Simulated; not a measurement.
# BN2: results and run times by method

BN2 has 3 atoms, and is taken here with a charge of −1 and with spin multiplicity 3, which need not be its ground state. A run at the CCSD(T)/def2-TZVPPD level (111 basis functions) finished in 2.8 s, on 4 threads of an Arm Neoverse V2, building on an earlier run. Every run below took under ten seconds.

Neighbour distances: N–N 1.30 Å, B–N 1.53 Å. Single points, run with an electronic-structure code. Settings: unrestricted. Each run used 4 threads of an Arm Neoverse V2.

| Method | Basis | Energy (hartree) | Correlation energy (hartree) | Wall time | Notes |
| --- | --- | --- | --- | --- | --- |
| PBE-D4 | def2-TZVPD (111 functions) | −134.10655 | – | 1.1 s | no search from other starts; started from an earlier run |
| revPBE-D4 | def2-TZVPD (111 functions) | −134.24055 | – | 1.1 s | no search from other starts; started from an earlier run |
| r²SCAN-D4 | def2-TZVPD (111 functions) | −134.18972 | – | 2.5 s | no search from other starts; started from an earlier run |
| HF | STO-3G (15 functions) | −131.52888 | – | 0.05 s | no search from other starts |
| PBE0-D4 | def2-TZVPD (111 functions) | −134.10282 | – | 1.3 s | started from an earlier run |
| r²SCAN0-D4 | def2-TZVPD (111 functions) | −134.16817 | – | 2.6 s | no search from other starts; started from an earlier run |
| ωB97M-V | def2-TZVPD (111 functions) | −134.22633 | – | 4.4 s | no search from other starts; started from an earlier run |
| PBE-QIDH | def2-TZVPD (111 functions) | −134.07101 | – | 1.1 s | 3 frozen orbitals; no search from other starts; started from an earlier run |
| MP2 | def2-TZVPD (111 functions) | −133.94291 | −0.45260 | 0.40 s | 3 frozen orbitals; no search from other starts; started from an earlier run |
| RPA@PBE | def2-TZVPD (111 functions) | −134.19598 | −0.73805 | 1.0 s | 3 frozen orbitals; no search from other starts; started from an earlier run |
| CCSD(T) | def2-TZVPPD (111 functions) | −133.98455 | −0.49423 | 2.8 s | 3 frozen orbitals; no search from other starts; started from an earlier run |

No ratio to PBE-D4/def2-TZVPD is drawn for the higher levels, because of different settings or a start from an earlier run. The highest filled level lies above zero in at least one run, where the extra charge is then held only by the finite basis.

The CCSD(T)/def2-TZVPPD run was launched with `dft run in.yaml --threads 4 --pin off --events-out ev --progress --plain --max-ram 3916MiB`.

Times are wall-clock times, each measured once on a shared host, where other jobs can slow it. The program was a development build of December 2026, and later builds may differ in speed. Unless noted, its times include a search for a lower state from other starts. The results hold for the settings shown, and need not be converged.
